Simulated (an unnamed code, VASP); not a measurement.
# CdSi15C16 at 4 levels of theory: results, times and hardware

The system is a supercell of composition CdSi15C16. A run at the HSE06 level (32 atoms, 1×1×1 shifted k mesh) finished in 5.5 min in VASP, with 1 MPI rank on an Intel Xeon (Emerald Rapids).

Cell: 32 atoms, edges of 7.586 Å, angles of 109.5°, 10.50 Å³ per atom. Single points with forces, computed with the unnamed code. Settings: a 1×1×1 shifted k mesh; spin-polarised; total moment held. Each one ran with one NVIDIA H100 GPU and 2 threads of an AMD EPYC 7R13 (Zen 3).
- LDA (plane waves to 420 eV with PAW (an earlier set)): gap 0.06 eV, largest force 0.196 eV/Å, net moment 2.00 μB
- PBE (plane waves to 550 eV with PAW (an earlier set)): gap 0.10 eV, largest force 0.013 eV/Å, net moment 2.00 μB
- r²SCAN (plane waves to 500 eV with PAW (an earlier set)): gap 0.24 eV, largest force 0.112 eV/Å, net moment 2.00 μB

No ratio to PBE is drawn for r²SCAN, since the runs differ in settings.

Cell: 32 atoms, edges of 7.586 Å, angles of 109.5°, 10.50 Å³ per atom. Its atoms' positions may differ from those above. Single points with forces and stress, computed with VASP 6.6.1. Settings: plane waves to 520 eV with PAW (C, Cd, Si); a 1×1×1 shifted k mesh; no spin polarisation; symmetry off. Hardware for each run: 1 MPI rank on an Intel Xeon (Emerald Rapids).
- PBE: 83 s; no gap, pressure 6.9 GPa, largest force 0.096 eV/Å
- HSE06 (PRECFOCK = Fast): 5.5 min; gap 0.61 eV, pressure 1.4 GPa, largest force 0.657 eV/Å

On like hardware and at like settings, HSE06 took about 4.0 times as long as PBE. HSE06 gives a gap of 0.61 eV where PBE gives none. The time of HSE06 includes a first step with PBE, which took 74 s.

Each step of the HSE06 run was launched with `mpirun -np 1 vasp_std > vasp.out`.

Each time is the wall time of a single run on a shared host, where other jobs can slow it. Gaps lie between the cell's highest filled and lowest empty level on the k mesh. The 1×1×1 mesh is coarse, and a denser one would cost more. Results belong to these settings; their convergence is not shown here.
